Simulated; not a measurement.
Timings for CH3LiOS: PBE, CCSD(T) and more

CH3LiOS has 7 atoms, and is taken here as neutral and with spin multiplicity 1. A run at the CCSD(T)/def2-TZVPP level (165 basis functions) took 39 s, on 2 threads of an Arm Neoverse V1. Every run below took under a minute.

Neighbour distances include: C–S 1.61 Å, Li–S 2.35 Å, Li–O 1.63 Å, O–H 0.95 Å. Single points, computed with an electronic-structure code. Settings: def2-TZVPP (165 functions). Each run used 2 threads of an Arm Neoverse V1.

Method     Energy (hartree)  Correlation energy (hartree)  HOMO–LUMO gap (eV)  Wall time  Notes
PBE-D4     −520.59963        –                             –                   1.9 s
r²SCAN-D4  −520.82462        –                             –                   4.3 s
B3LYP-D4   −520.95507        –                             –                   2.7 s
PBE0-D4    −520.62778        –                             4.90                2.6 s
ωB97M-V    −520.83917        –                             –                   9.0 s
CCSD(T)    −520.20821        −0.70410                      –                   39 s       7 frozen orbitals

At the same numerical settings on the same kind of machine, r²SCAN-D4 took about 2.3 times as long as PBE-D4, ωB97M-V about 4.7 times and CCSD(T) about 20 times.

The CCSD(T) run was launched with:
    dft run in.yaml --threads 2 --pin off --events-out ev --progress --plain --max-ram 4352MiB

Each time is the wall time of a single run on a host shared with other jobs, which makes it rough. The times of the program are those of a development build of December 2026. Unless noted, its times include a search for a lower state from other starts. Results belong to these settings; their convergence is not shown here.
